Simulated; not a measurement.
# Timings for NbSi22O48: r²SCAN and HSE06

The system is a supercell of composition NbSi22O48 with a charge of +1 per cell. A run at the HSE06 level (71 atoms, 1×1×1 shifted k mesh) needed 54 s, on one NVIDIA GB300 GPU and 8 threads of an Arm Neoverse V2.

Cell: 71 atoms, edges of 9.902, 9.902 and 10.886 Å, angles of 90°, 90° and 120°, 13.02 Å³ per atom. Single points with forces, populations and analysis of states, computed with an electronic-structure code. Settings: a 1×1×1 shifted k mesh; spin-polarised; symmetry off. Each run used one NVIDIA GB300 GPU and 8 threads of an Arm Neoverse V2.

| Method | Basis | Gap (eV) | Largest force (eV/Å) | Net moment (μB) | Wall time |
| --- | --- | --- | --- | --- | --- |
| r²SCAN | PAW, 500 eV | 0.74 | 0.799 | 4.00 | 15 s |
| HSE06 | PAW, 420 eV | 1.94 | 1.688 | 4.00 | 54 s |

No cost ratio is given, since the runs differ in settings. The forces show that the atoms are well away from equilibrium.

The HSE06 run was launched with `dft run in.yaml --threads 8 --pin off --max-ram 118750MiB --runs-dir r --events-out ev --progress --plain --backend cuda --devices 0,`.

Each time is the wall time of a single run on a host shared with other jobs, which makes it rough. Other jobs may have used the GPU too. The program was a development build of December 2026, and later builds may differ in speed. With spin, its times can include a search for a lower state. Gaps lie between the cell's highest filled and lowest empty level on the k mesh. The 1×1×1 mesh is coarse, and a denser one would cost more. The results hold for the settings shown, and need not be converged.
